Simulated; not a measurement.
HfSiN3H9O4: results and run times by method

HfSiN3H9O4 has 18 atoms, and is taken here as neutral and with spin multiplicity 1. A run at the CCSD(T)/def2-TZVPP level finished in 58 s, on one NVIDIA H100 GPU and 4 threads of an AMD EPYC 7R13 (Zen 3).

Neighbour distances include: Hf–Si 3.07 Å, Hf–O 2.04 to 2.72 Å, Hf–N 2.04 to 2.05 Å, Si–O 1.62 to 1.68 Å. Single points, computed with an electronic-structure code. Settings: def2-TZVPP; core potential. Hardware for each run: one NVIDIA H100 GPU and 4 threads of an AMD EPYC 7R13 (Zen 3).

Method     Energy (hartree)  Dipole (D)  Wall time  Notes
PBE-D4     −808.10337        0.50        6.4 s      also forces
r²SCAN-D4  −808.51222        0.55        8.5 s      also forces
B3LYP-D4   −808.80597        0.55        6.4 s      also forces
PBE0-D4    −808.10144        0.54        6.6 s      also forces
ωB97M-V    −808.50093        0.62        11 s       also forces
PBE-QIDH   −807.87382        –           7.9 s
MP2        −807.16896        –           4.8 s
CCSD(T)    −807.27047        –           58 s

No ratio to PBE-D4 is drawn for the higher levels, because of different settings or a GPU on a shared host.

Each time is the wall time of a single run on a shared host, where other jobs can slow it. Other jobs may have used the GPU too. The times of the program are those of a development build of December 2026. Unless noted, its times include a search for a lower state from other starts. Results belong to these settings; their convergence is not shown here.
